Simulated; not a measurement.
# C4H10Br2F2In2 at 11 levels of theory: results, times and hardware

C4H10Br2F2In2 (SMILES C[CH2][In-]1([F])[Br+][In-]([F])([CH2]C)[Br+]1) has 20 atoms, and is taken here as neutral and with spin multiplicity 1. A run at the CCSD(T)/def2-TZVPP level (522 basis functions) finished in 2.0 min, on one NVIDIA H100 GPU and 11 threads of an AMD EPYC 7R13 (Zen 3).

Neighbour distances include: In–Br 2.67 to 2.70 Å, In–F 1.95 Å, In–C 2.14 Å, C–C 1.52 Å. Single points, computed with an electronic-structure code. Settings: core potential. Each one ran with one NVIDIA H100 GPU and 11 threads of an AMD EPYC 7R13 (Zen 3).

| Method | Basis | Energy (hartree) | Correlation energy (hartree) | HOMO–LUMO gap (eV) | Dipole (D) | Wall time | Notes |
| --- | --- | --- | --- | --- | --- | --- | --- |
| LDA | def2-TZVPP (522 functions) | −5876.56603 | – | 4.35 | – | 2.1 s |  |
| revPBE-D4 | def2-TZVPP (522 functions) | −5886.66722 | – | 4.53 | – | 2.1 s |  |
| B97M-V | def2-TZVPP (522 functions) | −5886.10264 | – | 4.92 | – | 3.0 s |  |
| r²SCAN-D4 | def2-TZVPP (522 functions) | −5887.03250 | – | 4.98 | 2.17 | 2.9 s | also forces |
| HSE06-D4 | def2-TZVPP (522 functions) | −5886.11010 | – | 5.72 | – | 2.6 s |  |
| PBE0-D4 | def2-TZVPP (522 functions) | −5886.12273 | – | 6.47 | – | 2.5 s |  |
| ωB97X-V | def2-TZVPP (522 functions) | −5886.46928 | – | 10.64 | – | 3.4 s |  |
| B2PLYP | def2-TZVPP (522 functions) | −5885.63564 | – | – | – | 3.6 s | 32 frozen orbitals |
| MP2 | def2-QZVPP (984 functions) | −5883.36558 | −3.45827 | – | – | 7.5 s | 32 frozen orbitals |
| RPA@PBE | def2-TZVPP (522 functions) | −5883.19336 | −3.55694 | – | – | 3.8 s | 32 frozen orbitals |
| CCSD(T) | def2-TZVPP (522 functions) | −5882.25051 | −2.46200 | – | – | 2.0 min | 32 frozen orbitals |

No ratio to LDA/def2-TZVPP is drawn for the higher levels, because of different settings or a GPU on a shared host.

The CCSD(T)/def2-TZVPP run was launched with `dft run in.yaml --threads 11 --pin off --events-out ev --progress --plain --max-ram 166912MiB --backend cuda --devices 0, --max-vram 75GiB`.

Times are wall-clock times, each measured once on a host shared with other jobs, which makes it rough. The times of the program are those of a development build of December 2026. Unless noted, its times include a search for a lower state from other starts. Results belong to these settings; their convergence is not shown here.
